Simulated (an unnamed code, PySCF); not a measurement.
# What PBE0 cost for C3HF2

C3HF2 has 6 atoms, and is taken here as neutral and with spin multiplicity 2. A run at the PBE0/def2-TZVPD level (200 basis functions) finished in 18 s in the unnamed code, on 2 threads of an Arm Neoverse V1.

Neighbour distances: C–F 1.40 Å, C–C 1.25 to 1.43 Å, C–H 1.10 Å. Single point, computed with the unnamed code. Settings: def2-TZVPD (200 functions); unrestricted. PBE0 took 18 s on 2 threads of an Arm Neoverse V1. Result: energy −314.19515 hartree.

Another geometry was used too. Neighbour distances: C–F 1.35 Å, C–C 1.21 to 1.47 Å, C–H 1.10 Å. Single point, run with PySCF 2.14.0 (with in-house routines). Settings: def2-TZVP (161 functions); unrestricted; density fitting; M06-2X. Result: energy −314.42242 hartree, dipole 1.62 D.

The PBE0/def2-TZVPD run was launched with `dft run input.yaml --threads 2 --pin off --max-ram 4350MiB --events-out events.jsonl --progress --plain --runs-dir runs`.

Times are wall-clock times, each measured once on a shared host, where other jobs can slow it. The times of the unnamed code are those of a development build of December 2026. Unless noted, its times include a search for a lower state from other starts. The results hold for the settings shown, and need not be converged.
